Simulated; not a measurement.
# The cost of calculations on C8H11BF4S

C8H11BF4S has 25 atoms, and is taken here with a charge of −1 and with spin multiplicity 2. A run at the PBE0-D4/def2-SVP level (255 basis functions) needed 17 s, on 4 threads of an Arm Neoverse V1, building on an earlier run. Every run below took under a minute.

Neighbour distances: C–S 1.77 to 1.81 Å, B–F 1.41 to 1.43 Å, C–C 1.40 to 1.42 Å, C–H 1.10 to 1.11 Å. No bond of normal length joins CH3, C7H8S and BF4, which come within 2.03 Å. Single points, run with an electronic-structure code. Settings: def2-SVP (255 functions); unrestricted; no search from other starts; started from an earlier run. Each one ran with 4 threads of an Arm Neoverse V1.

| Method | Energy (hartree) | Wall time |
| --- | --- | --- |
| PBE-D4 | −1132.46035 | 12 s |
| PBE0-D4 | −1132.54148 | 17 s |

No cost ratio is given, because of a start from an earlier run.

The PBE0-D4 run was launched with `dft run in.yaml --threads 4 --pin off --events-out ev --progress --plain --max-ram 6963MiB`.

Times are wall-clock times, each measured once on a host shared with other jobs, which makes it rough. The program was a development build of December 2026, and later builds may differ in speed. Results belong to these settings; their convergence is not shown here.
